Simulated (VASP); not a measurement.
# The cost of calculations on VMn2O4

The system is a crystal of composition VMn2O4. A run at the r²SCAN level (14 atoms, 7×7×7 k mesh) needed 77 min in VASP, with 1 MPI rank on an Intel Xeon Platinum 8259CL (Cascade Lake).

Cell: 14 atoms, space group Fd-3m, edges of 5.940 Å, angles of 60°, 10.58 Å³ per atom. Single point with forces, stress, populations and fields on a grid, run with VASP 6.6.1. Settings: plane waves to 600 eV with PAW (Mn_pv, O, V_sv); a 5×5×5 k mesh; spin-polarised. PBE took 8.5 min with 1 MPI rank on an Intel Xeon. Result: no gap, pressure 7.8 GPa, largest force 1.955 eV/Å, net moment 20.02 μB.

The forces show that the atoms are well away from equilibrium.

Another cell: 14 atoms, space group Fd-3m, edges of 5.905 Å, angles of 60°, 10.40 Å³ per atom. Single point with forces and stress, computed with VASP 6.6.1. Settings: plane waves to 520 eV with PAW (Mn_pv, O, V_sv); a 7×7×7 k mesh; no spin polarisation. r²SCAN took 77 min with 1 MPI rank on an Intel Xeon Platinum 8259CL (Cascade Lake). Result: no gap, pressure −14.3 GPa, largest force 2.541 eV/Å.

The forces show that the atoms are well away from equilibrium. The time of r²SCAN includes a first step with PBE, which took 6.9 min.

Each step of the r²SCAN run was launched with `mpirun -np 1 vasp_std > vasp.out`.

Each time is the wall time of a single run on a host shared with other jobs, which makes it rough. The results hold for the settings shown, and need not be converged.
